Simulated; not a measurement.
# What PBE and CCSD(T) cost for C11H20O3Ti

C11H20O3Ti has 35 atoms, and is taken here as neutral and with spin multiplicity 1. A run at the CCSD(T)/def2-SVP level (327 basis functions) finished in 41 s, on one NVIDIA H100 GPU and 2 threads of an AMD EPYC 7R13 (Zen 3), building on an earlier run. Every run below took under a minute.

Neighbour distances include: Ti–O 1.80 to 1.83 Å, Ti–C 2.39 to 2.90 Å, C–O 1.40 to 1.41 Å, C–C 1.42 to 1.53 Å. Single points, computed with an electronic-structure code. Settings: no search from other starts. Each run used one NVIDIA H100 GPU and 2 threads of an AMD EPYC 7R13 (Zen 3).

| Method | Basis | Energy (hartree) | Correlation energy (hartree) | HOMO–LUMO gap (eV) | Dipole (D) | Wall time | Notes |
| --- | --- | --- | --- | --- | --- | --- | --- |
| BLYP-D4 | def2-TZVP (599 functions) | −1506.60968 | – | 3.56 | – | 11 s | density fitting; started from an earlier run |
| PBE-D4 | def2-TZVP (599 functions) | −1505.76987 | – | 3.61 | 1.04 | 8.0 s | density fitting; started from an earlier run; also forces |
| r²SCAN-D4 | def2-TZVP (599 functions) | −1506.39302 | – | 3.93 | 1.06 | 11 s | density fitting; started from an earlier run; also forces |
| HF | STO-3G (108 functions) | −1484.75525 | – | 15.34 | – | 8.5 s |  |
| PBE0-D4 | def2-TZVP (599 functions) | −1505.82152 | – | 5.81 | – | 10 s | density fitting; started from an earlier run |
| r²SCANh-D4 | def2-TZVP (599 functions) | −1506.34132 | – | 4.77 | – | 7.5 s | density fitting; started from an earlier run |
| B2PLYP | def2-TZVP (599 functions) | −1506.02896 | – | – | – | 14 s | 19 frozen orbitals; density fitting; started from an earlier run |
| MP2 | def2-TZVP (599 functions) | −1504.49975 | −2.94887 | – | – | 9.0 s | 19 frozen orbitals; started from an earlier run |
| RPA@PBE | def2-TZVP (599 functions) | −1506.00303 | −4.66805 | – | – | 15 s | 19 frozen orbitals; started from an earlier run |
| CCSD(T) | def2-SVP (327 functions) | −1503.35104 | −2.64545 | – | – | 41 s | 19 frozen orbitals; started from an earlier run |

No ratio to PBE-D4/def2-TZVP is drawn for the higher levels, because of different settings or a start from an earlier run. A busy host probably lengthened the runs of BLYP-D4/def2-TZVP, HF/STO-3G and PBE0-D4/def2-TZVP.

The CCSD(T)/def2-SVP run was launched with `dft run in.yaml --threads 2 --pin off --events-out ev --progress --plain --max-ram 32768MiB --backend cuda --devices 0, --max-vram 18GiB`.

Each time is the wall time of a single run on a shared host, where other jobs can slow it. Other jobs may have used the GPU too. The program was a development build of December 2026, and later builds may differ in speed. The results hold for the settings shown, and need not be converged.
